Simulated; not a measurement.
# The cost of calculations on Hg32ZnS32

The system is a supercell of composition Hg32ZnS32 with a charge of +2 per cell. A run at the HSE06 level (65 atoms, 1×1×1 shifted k mesh) took 34 s, on one NVIDIA GB200 GPU and 8 threads of an Arm Neoverse V2. Every run below took under a minute.

Cell: 65 atoms, edges of 11.754 Å, angles of 90°, 24.98 Å³ per atom. Single point with forces, populations and analysis of states, run with an electronic-structure code. Settings: plane waves to 420 eV with PAW; a 1×1×1 shifted k mesh; no spin polarisation; symmetry off. HSE06 took 34 s on one NVIDIA GB200 GPU and 8 threads of an Arm Neoverse V2. Result: gap 1.75 eV, largest force 0.071 eV/Å.

Starting cell: 65 atoms, edges of 11.754 Å, angles of 90°, 24.98 Å³ per atom. Its atoms' positions may differ from those above. Relaxation of the atoms, computed with an electronic-structure code. Further output: populations. Settings: plane waves to 420 eV with PAW; a 1×1×1 shifted k mesh; no spin polarisation; symmetry off. PBEsol took 16 s on one NVIDIA GB200 GPU and 8 threads of an Arm Neoverse V2. Result: gap 0.90 eV.

The HSE06 run was launched with `dft run in.yaml --threads 8 --pin off --max-ram 118750MiB --runs-dir r --events-out ev --progress --plain --backend cuda --devices 0, --max-vram 170GiB`.

Times are wall-clock times, each measured once on a shared host, where other jobs can slow it. Other jobs may have used the GPU too. The program was a development build of December 2026, and later builds may differ in speed. Gaps lie between the cell's highest filled and lowest empty level on the k mesh. Results belong to these settings; their convergence is not shown here.
